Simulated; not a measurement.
# How long does CCSD(T) take for MoHOF5?

MoHOF5 has 8 atoms, and is taken here with a charge of +1 and with spin multiplicity 2. A run at the CCSD(T)/def2-SVP level (120 basis functions) needed 4.0 min, on 4 threads of an Arm Neoverse V1, building on an earlier run. Every run below took under five minutes.

Neighbour distances: Mo–F 1.83 to 1.85 Å, Mo–O 1.83 Å, O–H 0.97 Å. Single points, run with an electronic-structure code. Settings: unrestricted; no search from other starts; core potential. Hardware for each run: 4 threads of an Arm Neoverse V1.

| Method | Basis | Energy (hartree) | Correlation energy (hartree) | Wall time | Notes |
| --- | --- | --- | --- | --- | --- |
| PBE-D4 | def2-TZVP (232 functions) | −642.78016 | – | 7.0 s | started from an earlier run |
| B97M-V | def2-TZVP (232 functions) | −643.05727 | – | 60 s | started from an earlier run |
| PBE0-D4 | def2-TZVP (232 functions) | −642.64791 | – | 25 s |  |
| CCSD(T) | def2-SVP (120 functions) | −640.84456 | −1.58403 | 4.0 min | 6 frozen orbitals; started from an earlier run |

No ratio to PBE-D4/def2-TZVP is drawn for B97M-V/def2-TZVP, PBE0-D4/def2-TZVP or CCSD(T)/def2-SVP, because of different settings or a start from an earlier run.

The CCSD(T)/def2-SVP run was launched with `dft run in.yaml --threads 4 --pin off --events-out ev --progress --plain --max-ram 4787MiB`.

Each time is the wall time of a single run on a shared host, where other jobs can slow it. The times of the program are those of a development build of December 2026. Results belong to these settings; their convergence is not shown here.
